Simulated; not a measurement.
# What PBE and CCSD(T) cost for LiBSi2H6

LiBSi2H6 has 10 atoms, and is taken here as neutral and with spin multiplicity 1. A run at the CCSD(T)/def2-TZVPP level (218 basis functions) finished in 49 s, on 2 threads of an Intel Xeon Platinum 8559C (Emerald Rapids). Every run below took under a minute.

Neighbour distances include: Si–Si 2.53 Å, B–Si 1.90 to 1.92 Å, Li–Si 2.60 Å, Li–B 2.12 Å. No bond of normal length joins LiBSi2H4 and H2, which come within 2.04 Å. Single points, run with an electronic-structure code. Settings: def2-TZVPP (218 functions). Hardware for each run: 2 threads of an Intel Xeon Platinum 8559C (Emerald Rapids).

| Method | Energy (hartree) | Correlation energy (hartree) | HOMO–LUMO gap (eV) | Wall time | Notes |
| --- | --- | --- | --- | --- | --- |
| PBE-D4 | −614.54648 | – | – | 2.3 s |  |
| r²SCAN-D4 | −614.83372 | – | – | 3.3 s |  |
| B3LYP-D4 | −614.97885 | – | – | 3.7 s |  |
| PBE0-D4 | −614.61194 | – | 4.04 | 3.6 s |  |
| ωB97M-V | −614.82243 | – | – | 11 s |  |
| CCSD(T) | −613.92158 | −0.51579 | – | 49 s | 11 frozen orbitals |

At the same numerical settings on the same kind of machine, r²SCAN-D4 took about 1.4 times as long as PBE-D4, ωB97M-V about 4.7 times and CCSD(T) about 22 times.

The CCSD(T) run was launched with `dft run in.yaml --threads 2 --pin off --events-out ev --progress --plain --max-ram 4352MiB`.

Times are wall-clock times, each measured once on a host shared with other jobs, which makes it rough. The times of the program are those of a development build of December 2026. Unless noted, its times include a search for a lower state from other starts. The results hold for the settings shown, and need not be converged.
